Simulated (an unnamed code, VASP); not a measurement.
# The cost of calculations on RbCu2Br3

The system is a crystal of composition RbCu2Br3. A relaxation of cell and atoms at the r²SCAN+rVV10 level (6 atoms, 8×8×8 k mesh) took 4.8 min in the unnamed code, on 2 threads of an AMD EPYC 7R43 (Zen 3).

Starting cell: 6 atoms, space group Immm, edges of 7.188 Å, angles of 149.1°, 125.3° and 64.2°, 25.66 Å³ per atom. Relaxation of cell and atoms, computed with the unnamed code. Settings: plane waves to 500 eV with PAW; an 8×8×8 k mesh; no spin polarisation. r²SCAN+rVV10 took 4.8 min on 2 threads of an AMD EPYC 7R43 (Zen 3). Result: relaxed volume 25.93 Å³/atom, gap 0.93 eV.

The cell is the same as at the start above. Single point with forces, stress and fields on a grid, computed with VASP 6.6.1. Settings: plane waves to 600 eV with PAW (Br, Cu, Rb_sv); a 6×6×6 k mesh; no spin polarisation; PBEsol with 1 MPI rank on an Intel Xeon. Result: gap 0.47 eV, pressure 0.1 GPa, largest force 0.010 eV/Å.

The r²SCAN+rVV10 run was launched with `dft run input.yaml --threads 2 --pin off --max-ram 2211MiB --backend cpu --events-out ev --progress --plain --runs-dir out`.

Times are wall-clock times, each measured once on a host shared with other jobs, which makes it rough. The unnamed code was a development build of December 2026, and later builds may differ in speed. Gaps are read on the k mesh, which can miss the band edges. The results hold for the settings shown, and need not be converged.
